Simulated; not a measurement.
# Timings for CH4InSi: HF and r²SCAN

CH4InSi has 7 atoms, and is taken here as neutral and with spin multiplicity 2. A run at the r²SCAN-D4/def2-SVP level (78 basis functions) took 4.8 s, on 1 thread of an Intel Xeon Platinum 8259CL (Cascade Lake).

Neighbour distances: In–Si 2.81 Å, Si–C 1.81 Å, Si–H 1.48 Å, C–H 1.08 to 1.09 Å. No bond of normal length joins CH3InSi and H, which come within 2.22 Å. Single points, run with an electronic-structure code. Settings: unrestricted. Each run used 1 thread of an Intel Xeon Platinum 8259CL (Cascade Lake).
- r²SCAN-D4 (def2-SVP, 78 functions; no search from other starts; core potential): 4.8 s; energy −519.92060 hartree
- HF (STO-3G, 45 functions): 9.3 s; energy −6007.99614 hartree

No cost ratio is given, since the runs differ in settings. ⟨S²⟩ of the unrestricted determinant reaches 0.99, against 0.75 for a pure spin state.

The r²SCAN-D4/def2-SVP run was launched with `dft run input.yaml --threads 1 --pin off --max-ram 2610MiB --events-out events.jsonl --progress --plain --runs-dir runs`.

Times are wall-clock times, each measured once on a host shared with other jobs, which makes it rough. The program was a development build of December 2026, and later builds may differ in speed. Unless noted, its times include a search for a lower state from other starts. The results hold for the settings shown, and need not be converged.
